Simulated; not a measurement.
# How long does CCSD(T) take for C3H7AlBF3?

C3H7AlBF3 has 15 atoms, and is taken here as neutral and with spin multiplicity 1. A run at the CCSD(T)/def2-SVP level (151 basis functions) took 2.4 min, on 2 threads of an Intel Xeon at 2.5 GHz (Skylake/Cascade Lake). Every run below took under five minutes.

Neighbour distances include: Al–F 1.68 Å, Al–C 1.94 to 2.10 Å, Al–B 2.26 Å, C–F 1.30 to 1.31 Å. Single points, run with an electronic-structure code. Hardware for each run: 2 threads of an Intel Xeon at 2.5 GHz (Skylake/Cascade Lake).
- MP2 (def2-TZVPP, 357 functions; 12 frozen orbitals): 46 s; energy −684.30532 hartree, correlation energy −1.45157 hartree
- CCSD(T) (def2-SVP, 151 functions; 12 frozen orbitals): 2.4 min; energy −683.45258 hartree, correlation energy −1.22095 hartree

No cost ratio is given, since the runs differ in settings.

Another geometry was used too. Neighbour distances include: Al–F 1.65 Å, Al–C 1.97 to 2.23 Å, Al–B 2.29 Å, C–F 1.32 to 1.33 Å. Single point, run with an electronic-structure code. Settings: def2-SVP (151 functions); no search from other starts. r²SCAN-D4 took 6.9 s on 2 threads of an Intel Xeon at 2.5 GHz (Skylake/Cascade Lake). Result: energy −684.75437 hartree, HOMO–LUMO gap 5.45 eV.

The CCSD(T)/def2-SVP run was launched with `dft run input.yaml --threads 2 --pin off --max-ram 5220MiB --events-out events.jsonl --progress --plain --runs-dir runs`.

Times are wall-clock times, each measured once on a host shared with other jobs, which makes it rough. The times of the program are those of a development build of December 2026. Unless noted, its times include a search for a lower state from other starts. Results belong to these settings; their convergence is not shown here.
